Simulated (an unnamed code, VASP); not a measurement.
# Timings for Al32SbN31: PBE, HSE06 and more

The system is a supercell of composition Al32SbN31. A run at the HSE06 level (64 atoms, 1×1×1 shifted k mesh) finished in 1.7 min in the unnamed code, on 7 threads of an Arm Neoverse V2.

Cell: 64 atoms, edges of 8.755 Å, angles of 90°, 10.49 Å³ per atom. Single points with forces, populations and analysis of states, computed with the unnamed code. Settings: a 1×1×1 shifted k mesh; no spin polarisation; symmetry off.
- PBE (plane waves to 420 eV with PAW): 4.7 s on one NVIDIA H100 GPU and 2 threads of an AMD EPYC 7R13 (Zen 3); gap 2.10 eV, largest force 0.037 eV/Å
- r²SCAN (plane waves to 500 eV with PAW): 5.9 s on one NVIDIA H100 GPU and 2 threads of an AMD EPYC 7R13 (Zen 3); gap 2.59 eV, largest force 0.196 eV/Å
- HSE06 (plane waves to 420 eV with PAW): 1.7 min on 7 threads of an Arm Neoverse V2; gap 3.09 eV, largest force 0.131 eV/Å

No ratio to PBE is drawn for r²SCAN or HSE06, since the runs differ in hardware or settings. From PBE to HSE06 the gap goes from 2.10 to 3.09 eV.

The cell is the same as above. Single points with forces and stress, computed with VASP 6.6.1. Settings: plane waves to 520 eV with PAW (Al, N, Sb); a 1×1×1 shifted k mesh; no spin polarisation; symmetry off.
- PBEsol: gap 1.99 eV, pressure 7.5 GPa, largest force 0.123 eV/Å
- r²SCAN: gap 2.54 eV, pressure 6.4 GPa, largest force 0.157 eV/Å
- HSE06 (PRECFOCK = Fast): gap 3.15 eV, pressure 5.6 GPa, largest force 0.160 eV/Å

The gap is 1.16 eV wider with HSE06 than with PBEsol.

The HSE06 (unnamed code) run was launched with `dft run in.yaml --threads 7 --pin off --max-ram 13300MiB --runs-dir r --events-out ev --progress --plain`.

Each time is the wall time of a single run on a host shared with other jobs, which makes it rough. Other jobs may have used the GPU too. The times of the unnamed code are those of a development build of December 2026. Gaps lie between the cell's highest filled and lowest empty level on the k mesh. The 1×1×1 mesh is coarse, and a denser one would cost more. The results hold for the settings shown, and need not be converged.
